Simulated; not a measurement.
# BSiH2SCl: results and run times by method

BSiH2SCl has 6 atoms, and is taken here with a charge of +1 and with spin multiplicity 2. A run at the CCSD(T)/def2-TZVPP level (185 basis functions) needed 2.7 min, on 2 threads of an Arm Neoverse V1. Every run below took under five minutes.

Neighbour distances include: Si–S 2.18 Å, B–Cl 1.72 Å, B–S 1.77 Å, B–Si 1.93 Å. Single points, computed with an electronic-structure code. Settings: unrestricted. Each one ran with 2 threads of an Arm Neoverse V1.

| Method | Basis | Energy (hartree) | Correlation energy (hartree) | Wall time | Notes |
| --- | --- | --- | --- | --- | --- |
| PBE-D4 | def2-TZVPP (185 functions) | −1173.16068 | – | 6.5 s |  |
| r²SCAN-D4 | def2-TZVPP (185 functions) | −1173.60137 | – | 13 s |  |
| B3LYP-D4 | def2-TZVPP (185 functions) | −1173.75698 | – | 9.5 s |  |
| PBE0-D4 | def2-TZVPP (185 functions) | −1173.25372 | – | 9.0 s |  |
| ωB97M-V | def2-TZVPP (185 functions) | −1173.61298 | – | 33 s |  |
| B2PLYP | def2-TZVPP (185 functions) | −1173.29076 | – | 11 s | 16 frozen orbitals |
| MP2 | def2-QZVPP (327 functions) | −1172.21327 | −0.59377 | 56 s | 16 frozen orbitals |
| CCSD(T) | def2-TZVPP (185 functions) | −1172.21207 | −0.62586 | 2.7 min | 16 frozen orbitals |

No ratio to PBE-D4/def2-TZVPP is drawn for the higher levels, because of different settings or searches for a lower state.

The CCSD(T)/def2-TZVPP run was launched with `dft run in.yaml --threads 2 --pin off --events-out ev --progress --plain --max-ram 4352MiB`.

Each time is the wall time of a single run on a host shared with other jobs, which makes it rough. The program was a development build of December 2026, and later builds may differ in speed. Unless noted, its times include a search for a lower state from other starts. The results hold for the settings shown, and need not be converged.
